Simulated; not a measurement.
BeGaH3SO: results and run times by method

BeGaH3SO (SMILES [BeH][O][GaH][SH]) has 7 atoms, and is taken here as neutral and with spin multiplicity 1. A run at the r²SCAN-D4/def2-SVP level (88 basis functions) needed 1.8 s, on 2 threads of an Arm Neoverse V1. Every run below took under ten seconds.

Neighbour distances include: Ga–S 2.22 Å, Ga–O 1.72 Å, Be–O 1.41 Å, Ga–H 1.55 Å. Single points, computed with an electronic-structure code. Each one ran with 2 threads of an Arm Neoverse V1.

Method     Basis                    Energy (hartree)  Wall time  Notes
r²SCAN-D4  def2-SVP (88 functions)  −2414.40330       1.8 s      no search from other starts
HF         STO-3G (40 functions)    −2384.23355       0.36 s

No cost ratio is given, since the runs differ in settings.

The r²SCAN-D4/def2-SVP run was launched with:
    dft run input.yaml --threads 2 --pin off --max-ram 4350MiB --events-out events.jsonl --progress --plain --runs-dir runs

Times are wall-clock times, each measured once on a host shared with other jobs, which makes it rough. The program was a development build of December 2026, and later builds may differ in speed. Unless noted, its times include a search for a lower state from other starts. The results hold for the settings shown, and need not be converged.
